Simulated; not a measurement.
# What PBE and r²SCAN cost for SiO2

The system is a periodic cell of composition SiO2. A run at the r²SCAN level (24 atoms, 4×4×3 k mesh) finished in 95 s, on 1 thread of an Arm Neoverse V2. Every run below took under five minutes.

Cell: 24 atoms, space group P-4n2, edges of 6.858, 6.858 and 7.033 Å, angles of 90°, 13.78 Å³ per atom. Single points with forces, stress, populations and field gradients, run with an electronic-structure code. Settings: a 4×4×3 k mesh; no spin polarisation. Each one ran with 1 thread of an Arm Neoverse V2.
- PBE (plane waves to 420 eV with PAW; also fields on a grid): 46 s; gap 5.52 eV, pressure 4.9 GPa, largest force 0.433 eV/Å
- r²SCAN (plane waves to 500 eV with PAW): 95 s; gap 6.18 eV, pressure 0.0 GPa, largest force 0.029 eV/Å

No ratio is drawn from the two times, since the runs differ in settings.

The r²SCAN run was launched with `dft run input.yaml --threads 1 --pin off --max-ram 2560MiB --backend cpu --events-out ev --progress --plain --runs-dir out`.

Each time is the wall time of a single run on a shared host, where other jobs can slow it. The program was a development build of December 2026, and later builds may differ in speed. Gaps are read on the k mesh, which can miss the band edges. The results hold for the settings shown, and need not be converged.
